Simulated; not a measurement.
What PBE and CCSD(T) cost for CHBI

CHBI has 4 atoms, and is taken here with a charge of −1 and with spin multiplicity 1. A run at the CCSD(T)/def2-TZVPPD level (150 basis functions) finished in 16 s, on 2 threads of an Arm Neoverse V1. Every run below took under a minute.

Neighbour distances: C–I 2.36 Å, B–I 2.37 Å, B–C 1.41 Å, B–H 1.19 Å. Single points, computed with an electronic-structure code. Settings: def2-TZVPPD (150 functions); core potential. Each one ran with 2 threads of an Arm Neoverse V1.

Method     Energy (hartree)  Correlation energy (hartree)  HOMO–LUMO gap (eV)  Wall time  Notes
PBE-D4     −361.11447        –                             –                   1.6 s
r²SCAN-D4  −361.28780        –                             –                   3.1 s
B3LYP-D4   −361.32176        –                             –                   2.4 s
PBE0-D4    −361.14209        –                             3.40                1.9 s
ωB97M-V    −361.16981        –                             –                   8.0 s
CCSD(T)    −360.49076        −0.77419                      –                   16 s       6 frozen orbitals

With matching settings and hardware, r²SCAN-D4 took about 1.9 times as long as PBE-D4, ωB97M-V about 4.9 times and CCSD(T) about 9.7 times.

The CCSD(T) run was launched with:
    dft run in.yaml --threads 2 --pin off --events-out ev --progress --plain --max-ram 4352MiB

Each time is the wall time of a single run on a host shared with other jobs, which makes it rough. The program was a development build of December 2026, and later builds may differ in speed. Unless noted, its times include a search for a lower state from other starts. The results hold for the settings shown, and need not be converged.
